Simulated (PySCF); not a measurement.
# The cost of calculations on C7H10NPSi

C7H10NPSi (SMILES [SiH3]c1cncpc1C1CC1) has 20 atoms, and is taken here as neutral and with spin multiplicity 1. An NMR calculation at the PBE0/pcSseg-1 level (234 basis functions) took 52 s in PySCF, on 1 thread of an Arm Neoverse V2. Every run below took under five minutes.

Neighbour distances include: C–P 1.74 to 1.76 Å, Si–C 1.89 Å, C–N 1.32 to 1.33 Å, C–C 1.41 to 1.51 Å. NMR calculations, computed with PySCF 2.14.0 (with in-house routines). Settings: pcSseg-1 (234 functions); density fitting. Each one ran with 1 thread of an Arm Neoverse V2.

| Method | Mean C shielding (ppm) | Mean H shielding (ppm) | HOMO–LUMO gap (eV) | Wall time | Notes |
| --- | --- | --- | --- | --- | --- |
| PBE0 | 74.3 | 27.10 | 5.38 | 52 s | continuum solvent, tetrahydrofuran |
| ωB97X-D | 74.4 | 27.33 | 8.78 | 73 s |  |

No cost ratio is given, since the runs differ in settings.

Each time is the wall time of a single run on a shared host, where other jobs can slow it. The results hold for the settings shown, and need not be converged.
